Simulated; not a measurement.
# The cost of calculations on CH2Si2

CH2Si2 (SMILES [C]#[Si][SiH2-]) has 5 atoms, and is taken here with a charge of −1 and with spin multiplicity 2. A run at the r²SCAN-D4/def2-SVPD level (84 basis functions) finished in 4.2 s, on 1 thread of an Arm Neoverse V2. Every run below took under ten seconds.

Neighbour distances: Si–Si 2.21 Å, Si–C 1.70 Å, Si–H 1.53 Å. Single points, run with an electronic-structure code. Settings: unrestricted. Each run used 1 thread of an Arm Neoverse V2.

| Method | Basis | Energy (hartree) | Wall time | Notes |
| --- | --- | --- | --- | --- |
| r²SCAN-D4 | def2-SVPD (84 functions) | −617.84353 | 4.2 s | no search from other starts |
| HF | STO-3G (25 functions) | −609.34232 | 0.54 s |  |

No ratio is drawn from the two times, since the runs differ in settings. ⟨S²⟩ of the unrestricted determinant reaches 2.21, against 0.75 for a pure spin state.

The r²SCAN-D4/def2-SVPD run was launched with `dft run input.yaml --threads 1 --pin off --max-ram 2610MiB --events-out events.jsonl --progress --plain --runs-dir runs`.

Times are wall-clock times, each measured once on a shared host, where other jobs can slow it. The program was a development build of December 2026, and later builds may differ in speed. Unless noted, its times include a search for a lower state from other starts. Results belong to these settings; their convergence is not shown here.
